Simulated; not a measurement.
What PBE and CCSD(T) cost for C2H8ClOSbSi

C2H8ClOSbSi has 14 atoms, and is taken here with a charge of +1 and with spin multiplicity 2. A run at the CCSD(T)/def2-TZVPP level (339 basis functions) finished in 93 s, on one NVIDIA H100 GPU and 2 threads of an AMD EPYC 7R13 (Zen 3). Every run below took under five minutes.

Neighbour distances include: Sb–Cl 2.38 Å, Si–Sb 2.59 Å, Sb–O 1.96 Å, C–O 1.42 Å. Single points, computed with an electronic-structure code. Settings: unrestricted; core potential. Each one ran with one NVIDIA H100 GPU and 2 threads of an AMD EPYC 7R13 (Zen 3).

Method     Basis                       Energy (hartree)  Correlation energy (hartree)  Wall time  Notes
PBE-D4     def2-TZVPP (339 functions)  −1145.49489       –                             6.0 s
r²SCAN-D4  def2-TZVPP (339 functions)  −1145.96707       –                             7.0 s
B3LYP-D4   def2-TZVPP (339 functions)  −1146.15547       –                             7.0 s
PBE0-D4    def2-TZVPP (339 functions)  −1145.57151       –                             5.5 s
ωB97M-V    def2-TZVPP (339 functions)  −1145.84474       –                             10 s
B2PLYP     def2-TZVPP (339 functions)  −1145.42081       –                             10 s       17 frozen orbitals
MP2        def2-QZVPP (633 functions)  −1144.34192       −1.53256                      10 s       17 frozen orbitals
CCSD(T)    def2-TZVPP (339 functions)  −1144.10448       −1.32849                      93 s       17 frozen orbitals

No ratio to PBE-D4/def2-TZVPP is drawn for the higher levels, because of different settings or searches for a lower state.

The CCSD(T)/def2-TZVPP run was launched with:
    dft run in.yaml --threads 2 --pin off --events-out ev --progress --plain --max-ram 31744MiB --backend cuda --devices 0, --max-vram 18GiB

Each time is the wall time of a single run on a shared host, where other jobs can slow it. Other jobs may have used the GPU too. The program was a development build of December 2026, and later builds may differ in speed. Unless noted, its times include a search for a lower state from other starts. The results hold for the settings shown, and need not be converged.
